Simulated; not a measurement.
# Timings for Ge24PH34: PBE, B3LYP and more

Ge24PH34 has 59 atoms, and is taken here with a charge of +1 and with spin multiplicity 1. A run at the B3LYP-D4/def2-SVP level (956 basis functions) took 20 s, on one NVIDIA H100 GPU and 11 threads of an AMD EPYC 7R13 (Zen 3), building on an earlier run.

Neighbour distances: Ge–Ge 2.44 to 2.59 Å, Ge–P 2.34 to 2.35 Å, Ge–H 1.56 to 1.58 Å. Single points, computed with an electronic-structure code. Settings: def2-SVP (956 functions); no search from other starts; density fitting. Hardware for each run: one NVIDIA H100 GPU and 11 threads of an AMD EPYC 7R13 (Zen 3).

| Method | Energy (hartree) | HOMO–LUMO gap (eV) | Wall time | Notes |
| --- | --- | --- | --- | --- |
| PBE-D4 | −50196.17337 | 0.84 | 14 s | started from an earlier run |
| B3LYP-D4 | −50205.06366 | 1.89 | 20 s | started from an earlier run |
| PBE0-D4 | −50197.54438 | 2.19 | 17 s |  |

No ratio to PBE-D4 is drawn for B3LYP-D4 or PBE0-D4, because of different settings or a start from an earlier run.

The B3LYP-D4 run was launched with `dft run in.yaml --threads 11 --pin off --events-out ev --progress --plain --max-ram 174080MiB --backend cuda --devices 0, --max-vram 75GiB`.

Times are wall-clock times, each measured once on a shared host, where other jobs can slow it. The times of the program are those of a development build of December 2026. The results hold for the settings shown, and need not be converged.
